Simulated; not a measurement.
Si20H26 at 9 levels of theory: results, times and hardware

Si20H26 has 46 atoms, and is taken here as neutral and with spin multiplicity 1. A run at the RPA@PBE/def2-SVP level (490 basis functions) finished in 14 s, on one NVIDIA H100 GPU and 2 threads of an AMD EPYC 7R13 (Zen 3), building on an earlier run. Every run below took under a minute.

Neighbour distances: Si–Si 2.35 to 2.39 Å, Si–H 1.51 Å. Single points, run with an electronic-structure code. Settings: no search from other starts. Each run used one NVIDIA H100 GPU and 2 threads of an AMD EPYC 7R13 (Zen 3).

Method        Basis                     Energy (hartree)  Correlation energy (hartree)  HOMO–LUMO gap (eV)  Dipole (D)  Wall time  Notes
PBE-D4        def2-SVP (490 functions)  −5801.04441       –                             3.93                –           7.0 s      density fitting; started from an earlier run
r²SCAN-D4     def2-SVP (490 functions)  −5803.48113       –                             4.28                –           8.0 s      density fitting; started from an earlier run
HF            6-31G (312 functions)     −5792.94006       –                             10.78               –           7.5 s
B3LYP-D4      6-31G (312 functions)     −5805.46712       –                             5.81                –           12 s
CAM-B3LYP-D4  def2-SVP (490 functions)  −5804.01925       –                             7.77                –           9.0 s      density fitting; started from an earlier run
PBE0-D4       def2-SVP (490 functions)  −5801.63776       –                             5.54                0.09        14 s       density fitting; started from an earlier run; also forces
PBE-QIDH      def2-SVP (490 functions)  −5799.62921       –                             –                   –           13 s       100 frozen orbitals; density fitting; started from an earlier run
MP2           def2-SVP (490 functions)  −5794.06533       −1.94618                      –                   –           13 s       100 frozen orbitals; started from an earlier run
RPA@PBE       def2-SVP (490 functions)  −5795.53054       −3.64224                      –                   –           14 s       100 frozen orbitals; started from an earlier run

No ratio to PBE-D4/def2-SVP is drawn for the higher levels, because of different settings or a start from an earlier run.

The RPA@PBE/def2-SVP run was launched with:
    dft run in.yaml --threads 2 --pin off --events-out ev --progress --plain --max-ram 32768MiB --backend cuda --devices 0, --max-vram 18GiB

Times are wall-clock times, each measured once on a host shared with other jobs, which makes it rough. Other jobs may have used the GPU too. The program was a development build of December 2026, and later builds may differ in speed. Results belong to these settings; their convergence is not shown here.
